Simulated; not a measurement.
# CH5BSn at 6 levels of theory: results, times and hardware

CH5BSn has 8 atoms, and is taken here as neutral and with spin multiplicity 1. A run at the CCSD(T)/def2-TZVPP level (182 basis functions) finished in 64 s, on 2 threads of an Arm Neoverse V1. Every run below took under five minutes.

Neighbour distances include: Sn–C 2.18 Å, B–Sn 2.27 Å, B–C 1.59 Å, Sn–H 2.09 Å. Single points, computed with an electronic-structure code. Settings: def2-TZVPP (182 functions); core potential. Hardware for each run: 2 threads of an Arm Neoverse V1.
- PBE-D4: 2.0 s; energy −280.15593 hartree
- r²SCAN-D4: 4.5 s; energy −280.29131 hartree
- B3LYP-D4: 2.7 s; energy −280.34614 hartree
- PBE0-D4: 2.9 s; energy −280.17644 hartree, HOMO–LUMO gap 3.98 eV
- ωB97M-V: 11 s; energy −280.15735 hartree
- CCSD(T) (6 frozen orbitals): 64 s; energy −279.44668 hartree, correlation energy −0.66423 hartree

At the same numerical settings on the same kind of machine, r²SCAN-D4 took about 2.2 times as long as PBE-D4, ωB97M-V about 5.4 times and CCSD(T) about 31 times.

The CCSD(T) run was launched with `dft run in.yaml --threads 2 --pin off --events-out ev --progress --plain --max-ram 4352MiB`.

Each time is the wall time of a single run on a host shared with other jobs, which makes it rough. The program was a development build of December 2026, and later builds may differ in speed. Unless noted, its times include a search for a lower state from other starts. Results belong to these settings; their convergence is not shown here.
